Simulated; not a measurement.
# What PBE and PBE0 cost for Si2H4O2

Si2H4O2 (SMILES O=[Si](O)[SiH3]) has 8 atoms, and is taken here as neutral and with spin multiplicity 1. A geometry optimisation at the PBE0-D4/STO-3G level (32 basis functions) took 17 s, on 1 thread of an Intel Xeon 6975P-C (Granite Rapids). Every run below took under a minute.

Neighbour distances at the start: Si–Si 2.28 Å, Si–O 1.51 to 1.62 Å, Si–H 1.47 Å, O–H 0.96 Å. Geometry optimisations, run with an electronic-structure code.
- PBE-D4 (def2-SVP, 84 functions): 41 s on 1 thread of an Arm Neoverse V1; energy −731.12589 hartree, dipole 2.64 D
- PBE0-D4 (STO-3G, 32 functions): 17 s on 1 thread of an Intel Xeon 6975P-C (Granite Rapids); energy −722.63237 hartree, dipole 1.07 D

No cost ratio is given, since the runs differ in hardware and settings.

The PBE0-D4/STO-3G run was launched with `dft run input.yaml --threads 1 --pin off --max-ram 2048MiB --backend cpu --events-out ev --progress --plain --runs-dir out`.

Times are wall-clock times, each measured once on a host shared with other jobs, which makes it rough. The program was a development build of December 2026, and later builds may differ in speed. Unless noted, its times include a search for a lower state from other starts. The results hold for the settings shown, and need not be converged.
